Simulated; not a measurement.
# The cost of calculations on Si3PH3

Si3PH3 (SMILES [Si]=P1=[SiH][SiH2]1) has 7 atoms, and is taken here as neutral and with spin multiplicity 1. A run at the r²SCAN-D4/def2-SVP level (87 basis functions) took 2.5 s, on 1 thread of an Arm Neoverse V2. Every run below took under ten seconds.

Neighbour distances: Si–P 2.09 to 2.41 Å, Si–Si 2.29 Å, Si–H 1.48 to 1.50 Å. Single points, run with an electronic-structure code. Hardware for each run: 1 thread of an Arm Neoverse V2.
- r²SCAN-D4 (def2-SVP, 87 functions; no search from other starts): 2.5 s; energy −1211.06614 hartree, HOMO–LUMO gap 1.92 eV
- HF (STO-3G, 39 functions): 0.24 s; energy −1195.30608 hartree

No ratio is drawn from the two times, since the runs differ in settings.

The r²SCAN-D4/def2-SVP run was launched with `dft run input.yaml --threads 1 --pin off --max-ram 2610MiB --events-out events.jsonl --progress --plain --runs-dir runs`.

Each time is the wall time of a single run on a host shared with other jobs, which makes it rough. The times of the program are those of a development build of December 2026. Unless noted, its times include a search for a lower state from other starts. The results hold for the settings shown, and need not be converged.
